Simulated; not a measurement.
# Timings for CH3FSiZn: r²SCAN and PBE0

CH3FSiZn has 7 atoms, and is taken here as neutral and with spin multiplicity 3, which need not be its ground state. A run at the PBE0/def2-TZVPD level (198 basis functions) took 3.6 s, on 2 threads of an AMD EPYC 9B45 (Zen 5). Every run below took under ten seconds.

Neighbour distances: Zn–Si 2.75 Å, Si–F 1.66 Å, Si–C 1.91 Å, C–H 1.10 to 1.11 Å. Single point, run with an electronic-structure code. Settings: def2-TZVPD (198 functions); unrestricted. PBE0 took 3.6 s on 2 threads of an AMD EPYC 9B45 (Zen 5). Result: energy −2208.16924 hartree.

Another geometry was used too. Neighbour distances: Zn–Si 2.38 Å, Si–F 1.67 Å, Si–C 1.92 Å, C–H 1.09 Å. Single point, computed with an electronic-structure code. Settings: def2-SVP (92 functions); unrestricted; no search from other starts. r²SCAN-D4 took 1.1 s on 2 threads of an AMD EPYC 9B45 (Zen 5). Result: energy −2208.03193 hartree.

The PBE0/def2-TZVPD run was launched with `dft run input.yaml --threads 2 --pin off --max-ram 4350MiB --events-out events.jsonl --progress --plain --runs-dir runs`.

Times are wall-clock times, each measured once on a host shared with other jobs, which makes it rough. The program was a development build of December 2026, and later builds may differ in speed. Unless noted, its times include a search for a lower state from other starts. Results belong to these settings; their convergence is not shown here.
